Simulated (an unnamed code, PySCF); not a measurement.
C2HLi: results and run times by method

C2HLi has 4 atoms, and is taken here as neutral and with spin multiplicity 1. A run at the CCSD(T)/def2-TZVPP level (95 basis functions) finished in the unnamed code, on 1 thread of an Intel Xeon Platinum 8259CL (Cascade Lake).

Neighbour distances: C–C 1.23 Å, Li–C 1.90 Å, C–H 1.08 Å. Single points, run with PySCF 2.14.0 (with in-house routines). Settings: ma-def2-TZVP (94 functions); density fitting. Hardware for each run: 1 thread of an Arm Neoverse N1.

Method         Energy (hartree)  HOMO–LUMO gap (eV)  Dipole (D)  Wall time
OPBE           −84.23768         3.24                6.07        2.6 s
PBE-D3(BJ)     −84.16190         3.53                5.99        2.7 s
r²SCAN-D3(BJ)  −84.23365         4.49                6.12        4.3 s
HF             −83.72820         8.45                6.27        0.37 s
B3LYP-D3(BJ)   −84.30352         4.58                6.08        1.4 s
B97-2          −84.25996         4.81                6.14        1.5 s
PBE0-D3(BJ)    −84.16857         5.10                6.10        1.5 s

No ratio to PBE-D3(BJ) is drawn for the higher levels, because of different settings or a very short run.

Another geometry was used too. Neighbour distances: C–C 1.24 Å, Li–C 1.90 Å, C–H 1.08 Å. Single points, run with the unnamed code. Hardware for each run: 1 thread of an Intel Xeon Platinum 8259CL (Cascade Lake).

Method   Basis                       Energy (hartree)  Correlation energy (hartree)  HOMO–LUMO gap (eV)  Dipole (D)  Notes
PBE0     def2-TZVPD (100 functions)  −84.16712         –                             5.12                6.10        also forces
CCSD(T)  def2-TZVPP (95 functions)   −84.10356         −0.37543                      –                   –           2 frozen orbitals

The CCSD(T)/def2-TZVPP run was launched with:
    dft run input.yaml --threads 1 --pin off --max-ram 2610MiB --events-out events.jsonl --progress --plain --runs-dir runs

Each time is the wall time of a single run on a shared host, where other jobs can slow it. The unnamed code was a development build of December 2026. The results hold for the settings shown, and need not be converged.
